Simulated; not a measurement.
# The cost of calculations on C3H2BrF

C3H2BrF (SMILES FC1(Br)C=C1) has 7 atoms, and is taken here as neutral and with spin multiplicity 1. A run at the CCSD(T)/def2-TZVPP level (200 basis functions) took 87 s, on 4 threads of an Arm Neoverse V1.

Neighbour distances: C–Br 1.94 Å, C–F 1.36 Å, C–C 1.31 to 1.44 Å, C–H 1.08 Å. Single points, run with an electronic-structure code. Each one ran with 4 threads of an Arm Neoverse V1.

| Method | Basis | Energy (hartree) | Correlation energy (hartree) | HOMO–LUMO gap (eV) | Dipole (D) | Wall time | Notes |
| --- | --- | --- | --- | --- | --- | --- | --- |
| PBE-D4 | def2-TZVPP (200 functions) | −2788.89339 | – | 4.58 | 2.93 | 1.8 s | also forces |
| r²SCAN-D4 | def2-TZVPP (200 functions) | −2789.38960 | – | 5.11 | 3.09 | 3.3 s | also forces |
| PBE0-D4 | def2-TZVPP (200 functions) | −2788.98618 | – | 6.96 | – | 2.1 s |  |
| ωB97M-V | def2-TZVPP (200 functions) | −2789.30210 | – | 11.39 | 3.07 | 8.0 s | also forces |
| ωB97X-V | def2-TZVPP (200 functions) | −2789.20977 | – | 11.66 | – | 5.5 s |  |
| B2PLYP | def2-TZVPP (200 functions) | −2788.97192 | – | – | – | 3.9 s | 13 frozen orbitals |
| MP2 | def2-QZVPP (377 functions) | −2788.02772 | −1.36242 | – | – | 14 s | 13 frozen orbitals |
| CCSD(T) | def2-TZVPP (200 functions) | −2787.65299 | −1.04616 | – | – | 87 s | 13 frozen orbitals |

At the same numerical settings on the same kind of machine, r²SCAN-D4/def2-TZVPP took about 1.9 times as long as PBE-D4/def2-TZVPP, and ωB97M-V/def2-TZVPP about 4.6 times. No ratio to PBE-D4/def2-TZVPP is drawn for the other higher levels, since the runs differ in settings.

The CCSD(T)/def2-TZVPP run was launched with `dft run in.yaml --threads 4 --pin off --events-out ev --progress --plain --max-ram 10444MiB`.

Each time is the wall time of a single run on a shared host, where other jobs can slow it. The times of the program are those of a development build of December 2026. Unless noted, its times include a search for a lower state from other starts. Results belong to these settings; their convergence is not shown here.
